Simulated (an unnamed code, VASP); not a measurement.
# The cost of calculations on LiPdF3

The system is a crystal of composition LiPdF3. A relaxation of cell and atoms at the r²SCAN+rVV10 level (10 atoms, 6×6×6 k mesh) finished in 73 s in the unnamed code, on 4 threads of an Arm Neoverse V1.

Starting cell: 10 atoms, space group R3c, edges of 5.847 Å, angles of 53.3°, 11.91 Å³ per atom. Relaxation of cell and atoms, run with the unnamed code. Settings: plane waves to 500 eV with PAW; a 6×6×6 k mesh; no spin polarisation. r²SCAN+rVV10 took 73 s on 4 threads of an Arm Neoverse V1. Result: relaxed volume 11.70 Å³/atom, no gap.

The cell is the same as at the start above. Single point with forces, stress and fields on a grid, run with VASP 6.6.1. Settings: plane waves to 750 eV with PAW (F, Li_sv, Pd); a 6×6×6 k mesh; no spin polarisation; PBEsol. Result: no gap, pressure −0.3 GPa, largest force 0.009 eV/Å.

The r²SCAN+rVV10 run was launched with `dft run input.yaml --threads 4 --pin off --max-ram 4608MiB --backend cpu --events-out ev --progress --plain --runs-dir out`.

Each time is the wall time of a single run on a host shared with other jobs, which makes it rough. The unnamed code was a development build of December 2026, and later builds may differ in speed. The results hold for the settings shown, and need not be converged.
